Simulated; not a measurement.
# What HF and r²SCAN cost for C3H5BeF

C3H5BeF has 10 atoms, and is taken here as neutral and with spin multiplicity 1. A run at the r²SCAN-D4/def2-SVP level (90 basis functions) needed 1.6 s, on 2 threads of an Arm Neoverse V1.

Neighbour distances include: C–F 1.40 Å, Be–F 1.78 Å, C–C 1.48 to 1.52 Å, Be–C 1.70 to 2.10 Å. Single points, computed with an electronic-structure code. Each one ran with 2 threads of an Arm Neoverse V1.

| Method | Basis | Energy (hartree) | Wall time | Notes |
| --- | --- | --- | --- | --- |
| r²SCAN-D4 | def2-SVP (90 functions) | −231.53554 | 1.6 s | no search from other starts |
| HF | STO-3G (30 functions) | −227.56129 | 0.12 s |  |

No ratio is drawn from the two times, since the runs differ in settings.

The r²SCAN-D4/def2-SVP run was launched with `dft run input.yaml --threads 2 --pin off --max-ram 4350MiB --events-out events.jsonl --progress --plain --runs-dir runs`.

Times are wall-clock times, each measured once on a host shared with other jobs, which makes it rough. The program was a development build of December 2026, and later builds may differ in speed. Unless noted, its times include a search for a lower state from other starts. The results hold for the settings shown, and need not be converged.
